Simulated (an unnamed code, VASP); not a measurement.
The cost of calculations on NbP

The system is a crystal of composition NbP. A relaxation of cell and atoms at the r²SCAN+rVV10 level (4 atoms, 10×10×10 k mesh) took 49 s in the unnamed code, on 2 threads of an AMD EPYC 7R13 (Zen 3).

Starting cell: 4 atoms, space group I4/mmm, edges of 6.242 Å, angles of 148.6°, 148.6° and 45°, 16.47 Å³ per atom. Relaxation of cell and atoms, computed with the unnamed code. Further output: fields on a grid. Settings: plane waves to 500 eV with PAW; a 10×10×10 k mesh; no spin polarisation. r²SCAN+rVV10 took 49 s on 2 threads of an AMD EPYC 7R13 (Zen 3). Result: relaxed volume 16.85 Å³/atom, no gap.

The cell is the same as at the start above. Single point with forces and stress, run with VASP 6.6.1. Settings: plane waves to 520 eV with PAW (Nb_sv, P); an 8×8×8 k mesh; no spin polarisation; PBEsol. Result: no gap, pressure −0.1 GPa, largest force 0.026 eV/Å.

The r²SCAN+rVV10 run was launched with:
    dft run input.yaml --threads 2 --pin off --max-ram 20275MiB --backend cpu --events-out ev --progress --plain --runs-dir out

Each time is the wall time of a single run on a shared host, where other jobs can slow it. The times of the unnamed code are those of a development build of December 2026. The results hold for the settings shown, and need not be converged.
